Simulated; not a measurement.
# GeH2SO: results and run times by method

GeH2SO has 5 atoms, and is taken here as neutral and with spin multiplicity 1. A run at the CCSD(T)/def2-TZVPP level (149 basis functions) took 27 s, on 2 threads of an Arm Neoverse V1. Every run below took under a minute.

Neighbour distances include: Ge–S 2.40 Å, Ge–O 1.94 Å, S–O 1.62 Å, Ge–H 1.61 Å. Single points, run with an electronic-structure code. Settings: def2-TZVPP (149 functions). Each run used 2 threads of an Arm Neoverse V1.
- PBE-D4: 1.6 s; energy −2551.08335 hartree
- r²SCAN-D4: 3.4 s; energy −2551.56306 hartree
- B3LYP-D4: 2.1 s; energy −2551.70736 hartree
- PBE0-D4: 2.1 s; energy −2551.15636 hartree, HOMO–LUMO gap 5.20 eV
- ωB97M-V: 7.5 s; energy −2551.47602 hartree
- CCSD(T) (15 frozen orbitals): 27 s; energy −2549.63036 hartree, correlation energy −0.70685 hartree

On like hardware and at like settings, r²SCAN-D4 took about 2.1 times as long as PBE-D4, ωB97M-V about 4.7 times and CCSD(T) about 17 times.

The CCSD(T) run was launched with `dft run in.yaml --threads 2 --pin off --events-out ev --progress --plain --max-ram 4352MiB`.

Each time is the wall time of a single run on a shared host, where other jobs can slow it. The program was a development build of December 2026, and later builds may differ in speed. Unless noted, its times include a search for a lower state from other starts. Results belong to these settings; their convergence is not shown here.
